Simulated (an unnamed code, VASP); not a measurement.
# How long does r²SCAN take for B27SbP26?

The system is a supercell of composition B27SbP26. A run at the r²SCAN level (54 atoms, 3×3×3 k mesh) needed 2.6 min in VASP, on one NVIDIA H100 GPU and 1 MPI rank on an AMD EPYC 7R13 (Zen 3).

Cell: 54 atoms, edges of 9.614 Å, angles of 60°, 11.64 Å³ per atom. Single point with forces, stress and field gradients, computed with VASP 6.6.1. Settings: plane waves to 460 eV with PAW (B, P, Sb); a 3×3×3 k mesh; no spin polarisation. r²SCAN took 2.6 min on one NVIDIA H100 GPU and 1 MPI rank on an AMD EPYC 7R13 (Zen 3). Result: gap 1.33 eV, pressure 3.1 GPa, largest force 0.048 eV/Å.

The time of r²SCAN includes a first step with PBE, which took 51 s.

Starting cell: 54 atoms, edges of 9.614 Å, angles of 60°, 11.64 Å³ per atom. Its atoms' positions may differ from those above. Relaxation of the atoms, computed with the unnamed code. Further output: populations, fields on a grid and field gradients. Settings: plane waves to 420 eV with PAW; a 3×3×3 k mesh; no spin polarisation; PBE. Result: gap 1.14 eV.

Each step of the r²SCAN run was launched with `mpirun -np 1 vasp_std > vasp.out`.

Each time is the wall time of a single run on a host shared with other jobs, which makes it rough. Other jobs may have used the GPU too. Gaps lie between the cell's highest filled and lowest empty level on the k mesh. Results belong to these settings; their convergence is not shown here.
